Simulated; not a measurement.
# NaTl: results and run times by method

The system is a crystal of composition NaTl. A relaxation of cell and atoms at the r²SCAN level (4 atoms, 12×12×8 k mesh) needed 6.0 min, on 1 thread of an Intel Xeon 6975P-C (Granite Rapids).

Starting cell: 4 atoms, space group P6_3/mmc, edges of 4.509, 4.509 and 6.441 Å, angles of 90°, 90° and 120°, 28.35 Å³ per atom. Relaxation of cell and atoms, run with an electronic-structure code. Settings: plane waves to 500 eV with PAW; a 12×12×8 k mesh; no spin polarisation. r²SCAN took 6.0 min on 1 thread of an Intel Xeon 6975P-C (Granite Rapids). Result: relaxed volume 28.55 Å³/atom, no gap.

Starting cell: 8 atoms, space group P6_3/mmc, edges of 5.163, 5.163 and 10.223 Å, angles of 90°, 90° and 120°, 29.50 Å³ per atom. Relaxation of cell and atoms, computed with an electronic-structure code. Settings: plane waves to 420 eV with PAW; a 12×12×4 k mesh; no spin polarisation. PBE took 2.6 min on 1 thread of an Intel Xeon 6975P-C (Granite Rapids). Result: relaxed volume 31.71 Å³/atom, no gap.

The r²SCAN run was launched with `dft run input.yaml --threads 1 --pin off --max-ram 2560MiB --backend cpu --events-out ev --progress --plain --runs-dir out`.

Times are wall-clock times, each measured once on a host shared with other jobs, which makes it rough. The program was a development build of December 2026, and later builds may differ in speed. The results hold for the settings shown, and need not be converged.
